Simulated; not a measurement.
# The cost of calculations on CsBe2BO3F2

The system is a crystal of composition CsBe2BO3F2. A run at the HSE06 level (9 atoms, 4×4×4 k mesh) finished in 73 s, on one NVIDIA H100 GPU and 2 threads of an AMD EPYC 7R13 (Zen 3). Every run below took under five minutes.

Cell: 9 atoms, space group R32, edges of 7.566 Å, angles of 34.3°, 13.61 Å³ per atom. Single points with forces, stress and bands on a path, computed with an electronic-structure code. Settings: no spin polarisation.
- PBE (plane waves to 420 eV with PAW; 6×6×6 mesh): 10 s on 2 threads of an AMD EPYC 7R13 (Zen 3); gap 6.13 eV, pressure 2.8 GPa, largest force 0.243 eV/Å
- r²SCAN (plane waves to 500 eV with PAW; 6×6×6 mesh; also fields on a grid): 14 s on 2 threads of an AMD EPYC 7R13 (Zen 3); gap 6.68 eV, pressure 0.0 GPa, largest force 0.003 eV/Å
- HSE06 (plane waves to 420 eV with PAW; 4×4×4 mesh; also fields on a grid): 73 s on one NVIDIA H100 GPU and 2 threads of an AMD EPYC 7R13 (Zen 3); gap 7.83 eV, pressure 0.0 GPa, largest force 0.139 eV/Å
- PBE0 (plane waves to 420 eV with PAW; 4×4×4 mesh; also fields on a grid): 1.7 min on one NVIDIA H100 GPU and 2 threads of an AMD EPYC 7R13 (Zen 3); gap 8.59 eV, pressure 0.0 GPa, largest force 0.140 eV/Å

No ratio to PBE is drawn for r²SCAN, HSE06 or PBE0, since the runs differ in hardware or settings.

Starting cell: 9 atoms, space group R32, edges of 7.751 Å, angles of 33.7°, 14.18 Å³ per atom. Relaxation of cell and atoms, computed with an electronic-structure code. Further output: fields on a grid. Settings: plane waves to 500 eV with PAW; a 6×6×6 k mesh; no spin polarisation. r²SCAN took 56 s on 2 threads of an AMD EPYC 7R13 (Zen 3). Result: relaxed volume 13.61 Å³/atom, gap 6.68 eV.

The r²SCAN (relaxation) run was launched with `dft run input.yaml --threads 2 --pin off --max-ram 20275MiB --backend cpu --events-out ev --progress --plain --runs-dir out`.

Each time is the wall time of a single run on a host shared with other jobs, which makes it rough. Other jobs may have used the GPU too. The program was a development build of December 2026, and later builds may differ in speed. Gaps are read on the k mesh, which can miss the band edges. The results hold for the settings shown, and need not be converged.
